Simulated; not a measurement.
HfH2O2Cl2 at 11 levels of theory: results, times and hardware

HfH2O2Cl2 has 7 atoms, and is taken here as neutral and with spin multiplicity 1. A run at the CCSD(T)/def2-TZVPP level (230 basis functions) needed 29 s, on 8 threads of an AMD EPYC 9R45 (Zen 5).

Neighbour distances: Hf–Cl 2.38 to 2.39 Å, Hf–O 1.76 to 2.22 Å, O–H 0.96 Å. Single points, computed with an electronic-structure code. Settings: core potential. Each run used 8 threads of an AMD EPYC 9R45 (Zen 5).

Method     Basis                       Energy (hartree)  Correlation energy (hartree)  HOMO–LUMO gap (eV)  Wall time  Notes
BLYP-D4    def2-TZVPP (230 functions)  −1120.38492       –                             –                   0.55 s
PBE-D4     def2-TZVPP (230 functions)  −1119.91293       –                             –                   0.50 s
B97M-V     def2-TZVPP (230 functions)  −1120.14154       –                             –                   1.6 s
r²SCAN-D4  def2-TZVPP (230 functions)  −1120.31419       –                             –                   0.95 s
B3LYP-D4   def2-TZVPP (230 functions)  −1120.47409       –                             –                   0.70 s
PBE0-D4    def2-TZVPP (230 functions)  −1119.94509       –                             6.43                0.70 s
ωB97M-V    def2-TZVPP (230 functions)  −1120.25094       –                             –                   1.8 s
PBE-QIDH   def2-TZVPP (230 functions)  −1119.68031       –                             –                   1.2 s      12 frozen orbitals
MP2        def2-QZVPP (395 functions)  −1119.07239       −1.32744                      –                   2.8 s      12 frozen orbitals
RPA@PBE    def2-TZVPP (230 functions)  −1119.45624       −1.81804                      –                   1.2 s      12 frozen orbitals
CCSD(T)    def2-TZVPP (230 functions)  −1118.97868       −1.26672                      –                   29 s       12 frozen orbitals

With matching settings and hardware, PBE-QIDH/def2-TZVPP took about 0.76 times as long as B97M-V/def2-TZVPP, RPA@PBE/def2-TZVPP about 0.76 times and CCSD(T)/def2-TZVPP about 17 times. A ratio under one can come from fewer iterations or a quieter host. No ratio to B97M-V/def2-TZVPP is drawn for B3LYP-D4/def2-TZVPP, PBE0-D4/def2-TZVPP or MP2/def2-QZVPP, because of different settings or a very short run.

The CCSD(T)/def2-TZVPP run was launched with:
    dft run in.yaml --threads 8 --pin off --events-out ev --progress --plain --max-ram 19148MiB

Times are wall-clock times, each measured once on a shared host, where other jobs can slow it. The times of the program are those of a development build of December 2026. Unless noted, its times include a search for a lower state from other starts. The results hold for the settings shown, and need not be converged.
